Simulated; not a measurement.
# How long does CCSD(T) take for Si2H3OCl?

Si2H3OCl (SMILES O=[Si]([SiH3])Cl) has 7 atoms, and is taken here as neutral and with spin multiplicity 1. A run at the CCSD(T)/def2-TZVPP level (199 basis functions) needed 53 s, on 2 threads of an Arm Neoverse V2. Every run below took under a minute.

Neighbour distances: Si–Cl 2.04 Å, Si–Si 2.34 Å, Si–O 1.51 Å, Si–H 1.48 Å. Single points, run with an electronic-structure code. Settings: def2-TZVPP (199 functions). Each one ran with 2 threads of an Arm Neoverse V2.
- PBE-D4: 1.9 s; energy −1115.77811 hartree
- r²SCAN-D4: 4.2 s; energy −1116.21845 hartree
- B3LYP-D4: 2.8 s; energy −1116.40409 hartree
- PBE0-D4: 3.0 s; energy −1115.86217 hartree, HOMO–LUMO gap 5.97 eV
- ωB97M-V: 9.0 s; energy −1116.24625 hartree
- CCSD(T) (16 frozen orbitals): 53 s; energy −1114.82388 hartree, correlation energy −0.73177 hartree

With matching settings and hardware, r²SCAN-D4 took about 2.2 times as long as PBE-D4, ωB97M-V about 4.6 times and CCSD(T) about 27 times.

The CCSD(T) run was launched with `dft run in.yaml --threads 2 --pin off --events-out ev --progress --plain --max-ram 4352MiB`.

Times are wall-clock times, each measured once on a shared host, where other jobs can slow it. The program was a development build of December 2026, and later builds may differ in speed. Unless noted, its times include a search for a lower state from other starts. Results belong to these settings; their convergence is not shown here.
